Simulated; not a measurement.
C6H6FNO: results and run times by method

C6H6FNO (SMILES COc1ccc(F)cn1) has 15 atoms, and is taken here as neutral and with spin multiplicity 1. A run at the CCSD(T)/def2-SVP level (156 basis functions) took 2.1 min, on 2 threads of an Arm Neoverse V1.

Neighbour distances include: C–F 1.33 Å, C–O 1.34 to 1.41 Å, C–N 1.32 to 1.33 Å, C–C 1.38 to 1.41 Å. Single points, computed with an electronic-structure code. Each run used 2 threads of an Arm Neoverse V1.

Method   Basis                       Energy (hartree)  Correlation energy (hartree)  Wall time  Notes
MP2      def2-TZVPP (363 functions)  −461.23889        −1.62286                      27 s       9 frozen orbitals
CCSD(T)  def2-SVP (156 functions)    −460.48090        −1.39682                      2.1 min    9 frozen orbitals

No ratio is drawn from the two times, since the runs differ in settings.

Another geometry was used too. Neighbour distances include: C–F 1.35 Å, C–O 1.34 to 1.42 Å, C–N 1.32 Å, C–C 1.38 to 1.40 Å. Single point, computed with an electronic-structure code. Settings: def2-SVP (156 functions); no search from other starts. r²SCAN-D4 took 4.8 s on 2 threads of an Arm Neoverse V1. Result: energy −461.46847 hartree, HOMO–LUMO gap 4.13 eV.

The CCSD(T)/def2-SVP run was launched with:
    dft run input.yaml --threads 2 --pin off --max-ram 5220MiB --events-out events.jsonl --progress --plain --runs-dir runs

Each time is the wall time of a single run on a shared host, where other jobs can slow it. The program was a development build of December 2026, and later builds may differ in speed. Unless noted, its times include a search for a lower state from other starts. Results belong to these settings; their convergence is not shown here.
